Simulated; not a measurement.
# C2H3FSi2: results and run times by method

C2H3FSi2 has 8 atoms, and is taken here as neutral and with spin multiplicity 1. A run at the r²SCAN-D4/def2-SVP level (93 basis functions) needed 2.9 s, on 1 thread of an Arm Neoverse V2. Every run below took under ten seconds.

Neighbour distances: Si–F 1.70 Å, Si–C 1.78 to 1.86 Å, C–C 1.51 Å, C–H 1.09 Å. Single points, run with an electronic-structure code. Hardware for each run: 1 thread of an Arm Neoverse V2.

| Method | Basis | Energy (hartree) | Wall time | Notes |
| --- | --- | --- | --- | --- |
| r²SCAN-D4 | def2-SVP (93 functions) | −756.33023 | 2.9 s | no search from other starts |
| HF | STO-3G (36 functions) | −745.67274 | 0.22 s |  |

No cost ratio is given, since the runs differ in settings.

The r²SCAN-D4/def2-SVP run was launched with `dft run input.yaml --threads 1 --pin off --max-ram 2610MiB --events-out events.jsonl --progress --plain --runs-dir runs`.

Times are wall-clock times, each measured once on a host shared with other jobs, which makes it rough. The times of the program are those of a development build of December 2026. Unless noted, its times include a search for a lower state from other starts. Results belong to these settings; their convergence is not shown here.
